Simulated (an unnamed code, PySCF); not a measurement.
The cost of calculations on C5H7BCl2

C5H7BCl2 (SMILES C=CC(C)=CB(Cl)Cl) has 15 atoms, and is taken here as neutral and with spin multiplicity 1. A run at the CCSD(T)/def2-SVP level (155 basis functions) finished in 45 s in the unnamed code, on 4 threads of an Arm Neoverse V1.

Neighbour distances: B–Cl 1.73 to 1.74 Å, C–C 1.33 to 1.49 Å, B–C 1.54 Å, C–H 1.08 to 1.09 Å. NMR calculations with field gradients and a triplet excitation, run with PySCF 2.14.0 (with in-house routines). Settings: pcSseg-1 (185 functions); density fitting. Each one ran with 1 thread of an Arm Neoverse V1.

Method   Mean C shielding (ppm)  Mean H shielding (ppm)  HOMO–LUMO gap (eV)
HCTH407  67.1                    27.05                   3.23
OPBE     71.9                    26.94                   3.22
PBE0     65.2                    27.03                   4.93

No ratio to HCTH407 is drawn for PBE0, since the runs differ in settings.

Another geometry was used too. Neighbour distances: B–Cl 1.78 Å, C–C 1.35 to 1.50 Å, B–C 1.54 Å, C–H 1.10 to 1.11 Å. Single points, computed with the unnamed code. Each one ran with 4 threads of an Arm Neoverse V1.

Method   Basis                       Energy (hartree)  Correlation energy (hartree)  Wall time  Notes
MP2      def2-TZVPP (368 functions)  −1138.54814       −1.28945                      14 s       16 frozen orbitals
CCSD(T)  def2-SVP (155 functions)    −1137.84703       −1.13433                      45 s       16 frozen orbitals

No ratio is drawn from the two times, since the runs differ in settings.

Another geometry was used too. Neighbour distances: B–Cl 1.73 to 1.74 Å, C–C 1.33 to 1.49 Å, B–C 1.53 Å, C–H 1.08 to 1.09 Å. Single point, computed with the unnamed code. Settings: def2-SVP (155 functions); no search from other starts. r²SCAN-D4 took 2.3 s on 4 threads of an Arm Neoverse V1. Result: energy −1139.41739 hartree.

The CCSD(T)/def2-SVP run was launched with:
    dft run input.yaml --threads 4 --pin off --max-ram 7830MiB --events-out events.jsonl --progress --plain --runs-dir runs

Each time is the wall time of a single run on a host shared with other jobs, which makes it rough. The unnamed code was a development build of December 2026, and later builds may differ in speed. Unless noted, its times include a search for a lower state from other starts. Results belong to these settings; their convergence is not shown here.
